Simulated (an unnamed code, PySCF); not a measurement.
# The cost of calculations on C2O

C2O has 3 atoms, and is taken here as neutral and with spin multiplicity 1. A geometry optimisation at the PBE0/def2-TZVP level (93 basis functions) took 5.5 s in the unnamed code, on 1 thread of an Intel Xeon Platinum 8375C (Ice Lake).

Neighbour distances at the start: C–O 1.16 Å, C–C 1.32 Å. Geometry optimisation, run with the unnamed code. Settings: def2-TZVP (93 functions). PBE0 took 5.5 s on 1 thread of an Intel Xeon Platinum 8375C (Ice Lake). Result: energy −151.10097 hartree, dipole 1.19 D.

Another geometry was used too. Neighbour distances: C–O 1.17 Å, C–C 1.36 Å. Single point, computed with PySCF 2.14.0 (with in-house routines). Settings: ma-def2-TZVP (105 functions); density fitting; M06-2X. Result: energy −151.22037 hartree, HOMO–LUMO gap 4.44 eV, dipole 0.99 D.

The PBE0/def2-TZVP run was launched with `dft run in.yaml --threads 1 --pin off --events-out ev --progress --plain --max-ram 2176MiB`.

Each time is the wall time of a single run on a host shared with other jobs, which makes it rough. The times of the unnamed code are those of a development build of December 2026. Unless noted, its times include a search for a lower state from other starts. The results hold for the settings shown, and need not be converged.
